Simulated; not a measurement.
# What PBE and r²SCAN cost for Sc2OsAg

The system is a crystal of composition Sc2OsAg. A relaxation of cell and atoms at the r²SCAN level (4 atoms, 12×12×12 k mesh) needed 97 s, on 1 thread of an Arm Neoverse V1. Every run below took under five minutes.

Starting cell: 4 atoms, space group Fm-3m, edges of 4.657 Å, angles of 60°, 17.85 Å³ per atom. Relaxations of cell and atoms, computed with an electronic-structure code. Settings: a 12×12×12 k mesh; no spin polarisation. Hardware for each run: 1 thread of an Arm Neoverse V1.

| Method | Basis | Relaxed volume (Å³/atom) | Gap (eV) | Wall time |
| --- | --- | --- | --- | --- |
| PBE | PAW, 420 eV | 18.07 | none | 47 s |
| r²SCAN | PAW, 500 eV | 17.77 | none | 97 s |

No ratio is drawn from the two times, since the runs differ in settings.

The r²SCAN run was launched with `dft run input.yaml --threads 1 --pin off --max-ram 2560MiB --backend cpu --events-out ev --progress --plain --runs-dir out`.

Times are wall-clock times, each measured once on a host shared with other jobs, which makes it rough. The program was a development build of December 2026, and later builds may differ in speed. Results belong to these settings; their convergence is not shown here.
